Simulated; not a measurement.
# In6 at 3 levels of theory: results, times and hardware

In6 has 6 atoms, and is taken here with a charge of +1 and with spin multiplicity 2. A run at the PBE0-D4/def2-SVP level (156 basis functions) finished in 9.5 s, on 4 threads of an Intel Xeon 6975P-C (Granite Rapids). Every run below took under a minute.

Neighbour distances: In–In 2.92 to 2.93 Å. Single points, run with an electronic-structure code. Settings: def2-SVP (156 functions); unrestricted; no search from other starts; core potential. Each run used 4 threads of an Intel Xeon 6975P-C (Granite Rapids).
- PBE-D4 (started from an earlier run): 3.2 s; energy −1140.80037 hartree
- B97M-V (started from an earlier run): 14 s; energy −1140.75123 hartree
- PBE0-D4: 9.5 s; energy −1140.76232 hartree

No ratio to PBE-D4 is drawn for B97M-V or PBE0-D4, because of different settings or a start from an earlier run.

The PBE0-D4 run was launched with `dft run in.yaml --threads 4 --pin off --events-out ev --progress --plain --max-ram 4787MiB`.

Times are wall-clock times, each measured once on a host shared with other jobs, which makes it rough. The program was a development build of December 2026, and later builds may differ in speed. Results belong to these settings; their convergence is not shown here.
